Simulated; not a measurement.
# How long does r²SCAN take for InGaBHO?

InGaBHO has 5 atoms, and is taken here as neutral and with spin multiplicity 1. A run at the r²SCAN-D4/def2-SVP level (91 basis functions) finished in 1.7 s, on 1 thread of an Intel Xeon 6975P-C (Granite Rapids). Every run below took under ten seconds.

Neighbour distances include: In–Ga 3.09 Å, In–O 2.21 Å, Ga–B 2.44 Å, B–O 1.23 Å. Single points, computed with an electronic-structure code. Each one ran with 1 thread of an Intel Xeon 6975P-C (Granite Rapids).

| Method | Basis | Energy (hartree) | HOMO–LUMO gap (eV) | Wall time | Notes |
| --- | --- | --- | --- | --- | --- |
| r²SCAN-D4 | def2-SVP (91 functions) | −2215.37218 | 2.21 | 1.7 s | no search from other starts; core potential |
| HF | STO-3G (56 functions) | −7682.48292 | – | 2.8 s |  |

No cost ratio is given, since the runs differ in settings.

The r²SCAN-D4/def2-SVP run was launched with `dft run input.yaml --threads 1 --pin off --max-ram 2610MiB --events-out events.jsonl --progress --plain --runs-dir runs`.

Each time is the wall time of a single run on a host shared with other jobs, which makes it rough. The times of the program are those of a development build of December 2026. Unless noted, its times include a search for a lower state from other starts. The results hold for the settings shown, and need not be converged.
